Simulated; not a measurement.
# SbNH4S at 11 levels of theory: results, times and hardware

SbNH4S (SMILES [NH2][SbH][SH]) has 7 atoms, and is taken here as neutral and with spin multiplicity 1. A run at the CCSD(T)/def2-TZVPP level (179 basis functions) finished in 88 s, on 2 threads of an Arm Neoverse V1. Every run below took under five minutes.

Neighbour distances include: Sb–S 2.42 Å, Sb–N 2.02 Å, Sb–H 1.72 Å, S–H 1.34 Å. Single points, computed with an electronic-structure code. Settings: core potential. Each one ran with 2 threads of an Arm Neoverse V1.

| Method | Basis | Energy (hartree) | Correlation energy (hartree) | HOMO–LUMO gap (eV) | Dipole (D) | Wall time | Notes |
| --- | --- | --- | --- | --- | --- | --- | --- |
| LDA | def2-TZVPP (179 functions) | −693.45330 | – | 4.26 | – | 1.4 s |  |
| BLYP-D4 | def2-TZVPP (179 functions) | −695.60391 | – | 4.26 | – | 2.4 s |  |
| B97M-V | def2-TZVPP (179 functions) | −695.55241 | – | 4.84 | – | 11 s |  |
| r²SCAN-D4 | def2-TZVPP (179 functions) | −695.70003 | – | 4.80 | 2.23 | 6.5 s | also forces |
| HSE06-D4 | def2-TZVPP (179 functions) | −695.45719 | – | 5.46 | – | 3.8 s |  |
| LC-ωPBE | def2-TZVPP (179 functions) | −695.54645 | – | 10.78 | – | 3.0 s |  |
| PBE0-D4 | def2-TZVPP (179 functions) | −695.46961 | – | 6.22 | – | 3.3 s |  |
| PBE-QIDH | def2-TZVPP (179 functions) | −695.17054 | – | – | – | 6.5 s | 10 frozen orbitals |
| MP2 | def2-QZVPP (329 functions) | −694.66387 | −1.02142 | – | – | 17 s | 10 frozen orbitals |
| RPA@PBE | def2-TZVPP (179 functions) | −694.73256 | −1.15240 | – | – | 6.5 s | 10 frozen orbitals |
| CCSD(T) | def2-TZVPP (179 functions) | −694.42440 | −0.79912 | – | – | 88 s | 10 frozen orbitals |

On like hardware and at like settings, PBE-QIDH/def2-TZVPP took about 4.8 times as long as LDA/def2-TZVPP, RPA@PBE/def2-TZVPP about 4.8 times and CCSD(T)/def2-TZVPP about 65 times. No ratio to LDA/def2-TZVPP is drawn for r²SCAN-D4/def2-TZVPP or MP2/def2-QZVPP, since the runs differ in settings.

The CCSD(T)/def2-TZVPP run was launched with `dft run in.yaml --threads 2 --pin off --events-out ev --progress --plain --max-ram 4352MiB`.

Times are wall-clock times, each measured once on a host shared with other jobs, which makes it rough. The times of the program are those of a development build of December 2026. Unless noted, its times include a search for a lower state from other starts. The results hold for the settings shown, and need not be converged.
